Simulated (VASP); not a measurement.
AcB: results and run times by method

The system is a crystal of composition AcB. A run at the HSE06 level (2 atoms, 6×6×6 k mesh) needed 18 min in VASP, with 1 MPI rank on an Intel Xeon 6975P-C (Granite Rapids).

Cell: 2 atoms, space group P-6m2, edges of 4.095, 4.095 and 3.455 Å, angles of 90°, 90° and 120°, 25.09 Å³ per atom. Single points with forces and stress, run with VASP 6.6.1. Settings: no spin polarisation.

Method  Basis                k mesh    Gap (eV)  Pressure (GPa)  Wall time  Hardware                                         Notes
PBE     PAW (Ac, B), 500 eV  10×10×10  none      0.0             43 s       1 MPI rank, Intel Xeon                           also fields on a grid
r²SCAN  PAW (Ac, B), 800 eV  10×10×10  none      0.5             4.8 min    1 MPI rank, Intel Xeon
HSE06   PAW (Ac, B), 420 eV  6×6×6     none      −0.2            18 min     1 MPI rank, Intel Xeon 6975P-C (Granite Rapids)  also fields on a grid

No ratio to PBE is drawn for r²SCAN or HSE06, since the runs differ in hardware or settings. The times of r²SCAN and HSE06 include a first step with PBE, which took 62 s and 7.2 s.

Each step of the HSE06 run was launched with:
    mpirun -np 1 vasp_std > vasp.out

Times are wall-clock times, each measured once on a host shared with other jobs, which makes it rough. The results hold for the settings shown, and need not be converged.
